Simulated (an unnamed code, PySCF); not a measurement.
# Timings for CCl3: PBE, CCSD(T) and more

CCl3 has 4 atoms, and is taken here with a charge of +1 and with spin multiplicity 1. A run at the CCSD(T)/def2-TZVPP level (157 basis functions) took 2.4 min in PySCF, on 2 threads of an AMD EPYC 7R43 (Zen 3). Every run below took under five minutes.

Neighbour distances: C–Cl 1.64 Å. Single points, computed with PySCF 2.14.0. Settings: def2-TZVPP (157 functions); density fitting. Hardware for each run: 2 threads of an AMD EPYC 7R43 (Zen 3).

| Method | Energy (hartree) | Correlation energy (hartree) | HOMO–LUMO gap (eV) | Wall time | Notes |
| --- | --- | --- | --- | --- | --- |
| PBE-D4 | −1417.81457 | – | 3.22 | 7.2 s |  |
| SVWN5 | −1413.63686 | – | 3.14 | 4.8 s |  |
| r²SCAN-D4 | −1418.29658 | – | 3.62 | 9.9 s |  |
| B3LYP-D4 | −1418.45024 | – | 5.02 | 5.7 s |  |
| PBE0-D4 | −1417.91154 | – | 5.49 | 5.4 s |  |
| ωB97M-V | −1418.32660 | – | 9.95 | 24 s |  |
| PBE-QIDH | −1417.64323 | – | – | 6.0 s | 16 frozen orbitals |
| MP2 | −1416.77417 | −0.71140 | – | 1.7 s | 16 frozen orbitals |
| CCSD(T) | −1416.85423 | −0.79146 | – | 2.4 min | 16 frozen orbitals |

At the same numerical settings on the same kind of machine, ωB97M-V took about 3.4 times as long as PBE-D4, PBE-QIDH about 0.83 times and CCSD(T) about 20 times. A ratio under one can come from fewer iterations or a quieter host. No ratio to PBE-D4 is drawn for MP2, because of a very short run. MP2 gives 90 % of the correlation energy of CCSD(T).

Neighbour distances at the start: C–Cl 1.66 Å. Geometry optimisations, run with the unnamed code.

| Method | Basis | Energy (hartree) |
| --- | --- | --- |
| LDA | def2-SVP (68 functions) | −1413.08498 |
| r²SCAN-D4 | def2-TZVPP (157 functions) | −1418.29649 |
| B3LYP-D4 | def2-TZVPP (157 functions) | −1418.45047 |

No ratio to LDA/def2-SVP is drawn for r²SCAN-D4/def2-TZVPP or B3LYP-D4/def2-TZVPP, since the runs differ in hardware and settings.

The CCSD(T)/def2-TZVPP run was launched with `python input.py`.

Times are wall-clock times, each measured once on a host shared with other jobs, which makes it rough. The results hold for the settings shown, and need not be converged.
